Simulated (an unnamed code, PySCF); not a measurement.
# How long does CCSD(T) take for C5H6O2S?

C5H6O2S (SMILES O=CC1CC(=O)CS1) has 14 atoms, and is taken here as neutral and with spin multiplicity 1. A run at the CCSD(T)/def2-SVP level (146 basis functions) took 31 s in the unnamed code, on 4 threads of an Arm Neoverse V2.

Neighbour distances: C–S 1.82 to 1.86 Å, C–O 1.20 to 1.21 Å, C–C 1.51 to 1.54 Å, C–H 1.10 to 1.12 Å. Single points, run with the unnamed code. Each one ran with 4 threads of an Arm Neoverse V2.

| Method | Basis | Energy (hartree) | Correlation energy (hartree) | Wall time | Notes |
| --- | --- | --- | --- | --- | --- |
| MP2 | def2-TZVPP (343 functions) | −741.65895 | −1.43839 | 9.3 s | 12 frozen orbitals |
| CCSD(T) | def2-SVP (146 functions) | −740.93847 | −1.25363 | 31 s | 12 frozen orbitals |

No cost ratio is given, since the runs differ in settings.

Another geometry was used too. Neighbour distances: C–S 1.81 to 1.84 Å, C–O 1.20 Å, C–C 1.50 to 1.52 Å, C–H 1.09 to 1.10 Å. TDDFT calculation with polarisability and fields on a grid, run with PySCF 2.14.0 (with in-house routines). Settings: def2-SVPD (221 functions); density fitting; PBE0 (6 singlets and 2 triplets). Result: lowest singlet excitation 4.25 eV, HOMO–LUMO gap 5.81 eV.

Neighbour distances: C–S 1.81 to 1.84 Å, C–O 1.20 Å, C–C 1.50 to 1.52 Å, C–H 1.09 to 1.10 Å. Single point, computed with the unnamed code. Settings: def2-SVP (146 functions); no search from other starts. r²SCAN-D4 took 1.8 s on 4 threads of an Arm Neoverse V2. Result: energy −742.17632 hartree.

The CCSD(T)/def2-SVP run was launched with `dft run input.yaml --threads 4 --pin off --max-ram 7830MiB --events-out events.jsonl --progress --plain --runs-dir runs`.

Times are wall-clock times, each measured once on a shared host, where other jobs can slow it. The unnamed code was a development build of December 2026, and later builds may differ in speed. Unless noted, its times include a search for a lower state from other starts. The results hold for the settings shown, and need not be converged.
